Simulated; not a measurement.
# CH2BOSi at 6 levels of theory: results, times and hardware

CH2BOSi has 6 atoms, and is taken here as neutral and with spin multiplicity 2. A run at the CCSD(T)/def2-TZVPP level (163 basis functions) took 92 s, on 2 threads of an Arm Neoverse V2.

Neighbour distances include: Si–C 2.15 Å, B–Si 1.89 Å, C–O 1.52 Å, B–O 1.31 Å. Single points, run with an electronic-structure code. Settings: def2-TZVPP (163 functions); unrestricted. Hardware for each run: 2 threads of an Arm Neoverse V2.
- PBE-D4: 3.1 s; energy −428.54224 hartree
- r²SCAN-D4: 7.5 s; energy −428.74811 hartree
- B3LYP-D4: 4.4 s; energy −428.87632 hartree
- PBE0-D4: 4.3 s; energy −428.56852 hartree
- ωB97M-V: 13 s; energy −428.78163 hartree
- CCSD(T) (8 frozen orbitals): 92 s; energy −428.11432 hartree, correlation energy −0.63492 hartree

No ratio to PBE-D4 is drawn for the higher levels, because of different settings or searches for a lower state.

The CCSD(T) run was launched with `dft run in.yaml --threads 2 --pin off --events-out ev --progress --plain --max-ram 4352MiB`.

Times are wall-clock times, each measured once on a shared host, where other jobs can slow it. The program was a development build of December 2026, and later builds may differ in speed. Unless noted, its times include a search for a lower state from other starts. The results hold for the settings shown, and need not be converged.
